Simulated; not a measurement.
# Timings for C2H6GaNS: r²SCAN, CCSD(T) and more

C2H6GaNS has 11 atoms, and is taken here as neutral and with spin multiplicity 1. A run at the CCSD(T)/def2-SVP level (122 basis functions) needed 74 s, on 2 threads of an AMD EPYC (Zen 3). Every run below took under five minutes.

Neighbour distances include: Ga–S 2.23 Å, Ga–N 1.81 Å, C–S 1.78 Å, C–C 1.34 Å. Single points, run with an electronic-structure code. Hardware for each run: 2 threads of an AMD EPYC (Zen 3).

| Method | Basis | Energy (hartree) | Correlation energy (hartree) | HOMO–LUMO gap (eV) | Dipole (D) | Wall time | Notes |
| --- | --- | --- | --- | --- | --- | --- | --- |
| PBE0 | def2-SVPD (173 functions) | −2456.63758 | – | 5.87 | 2.10 | 19 s | also forces |
| MP2 | def2-TZVPP (267 functions) | −2455.49435 | −0.94543 | – | – | 36 s | 17 frozen orbitals |
| CCSD(T) | def2-SVP (122 functions) | −2454.85778 | −0.85195 | – | – | 74 s | 17 frozen orbitals |

No ratio to PBE0/def2-SVPD is drawn for MP2/def2-TZVPP or CCSD(T)/def2-SVP, since the runs differ in settings.

Another geometry was used too. Neighbour distances include: Ga–S 2.25 Å, Ga–N 1.82 Å, C–S 1.76 Å, C–C 1.32 Å. Single point, run with an electronic-structure code. Settings: def2-SVP (122 functions); no search from other starts. r²SCAN-D4 took 7.8 s on 2 threads of an AMD EPYC (Zen 3). Result: energy −2457.05230 hartree.

The CCSD(T)/def2-SVP run was launched with `dft run input.yaml --threads 2 --pin off --max-ram 4350MiB --events-out events.jsonl --progress --plain --runs-dir runs`.

Times are wall-clock times, each measured once on a host shared with other jobs, which makes it rough. The times of the program are those of a development build of December 2026. Unless noted, its times include a search for a lower state from other starts. The results hold for the settings shown, and need not be converged.
